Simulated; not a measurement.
# C3H8AlLi at 2 levels of theory: results, times and hardware

C3H8AlLi has 13 atoms, and is taken here as neutral and with spin multiplicity 1. A run at the r²SCAN-D4/def2-SVP level (109 basis functions) finished in 2.4 s, on 2 threads of an Arm Neoverse V2. Every run below took under ten seconds.

Neighbour distances include: Al–C 2.01 to 2.02 Å, Li–Al 2.61 Å, C–C 1.56 Å, Li–C 2.33 to 2.48 Å. Single points, run with an electronic-structure code. Each run used 2 threads of an Arm Neoverse V2.
- r²SCAN-D4 (def2-SVP, 109 functions; no search from other starts): 2.4 s; energy −368.74878 hartree
- HF (STO-3G, 37 functions): 0.16 s; energy −363.18076 hartree

No cost ratio is given, since the runs differ in settings.

The r²SCAN-D4/def2-SVP run was launched with `dft run input.yaml --threads 2 --pin off --max-ram 4350MiB --events-out events.jsonl --progress --plain --runs-dir runs`.

Times are wall-clock times, each measured once on a shared host, where other jobs can slow it. The times of the program are those of a development build of December 2026. Unless noted, its times include a search for a lower state from other starts. The results hold for the settings shown, and need not be converged.
